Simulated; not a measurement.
C2H3AlF: results and run times by method

C2H3AlF (SMILES C#[C][AlH2-][F]) has 7 atoms, and is taken here with a charge of −1 and with spin multiplicity 1. A run at the CCSD(T)/def2-SVPD level (111 basis functions) needed 3.3 s, on 2 threads of an Intel Xeon 6975P-C (Granite Rapids). Every run below took under ten seconds.

Neighbour distances include: Al–F 1.74 Å, Al–C 2.00 Å, C–C 1.23 Å, Al–H 1.63 Å. Single points, run with an electronic-structure code. Hardware for each run: 2 threads of an Intel Xeon 6975P-C (Granite Rapids).

Method   Basis                        Energy (hartree)  Correlation energy (hartree)  HOMO–LUMO gap (eV)  Wall time  Notes
PBE0     def2-TZVPD (184 functions)   −420.13036        –                             6.35                2.0 s      also forces
MP2      def2-TZVPPD (213 functions)  −419.64775        −0.66272                      –                   2.6 s      8 frozen orbitals
CCSD(T)  def2-SVPD (111 functions)    −419.29193        −0.59645                      –                   3.3 s      8 frozen orbitals

No ratio to PBE0/def2-TZVPD is drawn for MP2/def2-TZVPPD or CCSD(T)/def2-SVPD, since the runs differ in settings.

Another geometry was used too. Neighbour distances include: Al–F 1.70 Å, Al–C 2.02 Å, C–C 1.21 Å, Al–H 1.60 Å. Single point, computed with an electronic-structure code. Settings: def2-SVPD (111 functions); no search from other starts. r²SCAN-D4 took 0.76 s on 2 threads of an Intel Xeon 6975P-C (Granite Rapids). Result: energy −420.03788 hartree, HOMO–LUMO gap 5.63 eV.

The CCSD(T)/def2-SVPD run was launched with:
    dft run input.yaml --threads 2 --pin off --max-ram 4350MiB --events-out events.jsonl --progress --plain --runs-dir runs

Each time is the wall time of a single run on a host shared with other jobs, which makes it rough. The program was a development build of December 2026, and later builds may differ in speed. Unless noted, its times include a search for a lower state from other starts. The results hold for the settings shown, and need not be converged.
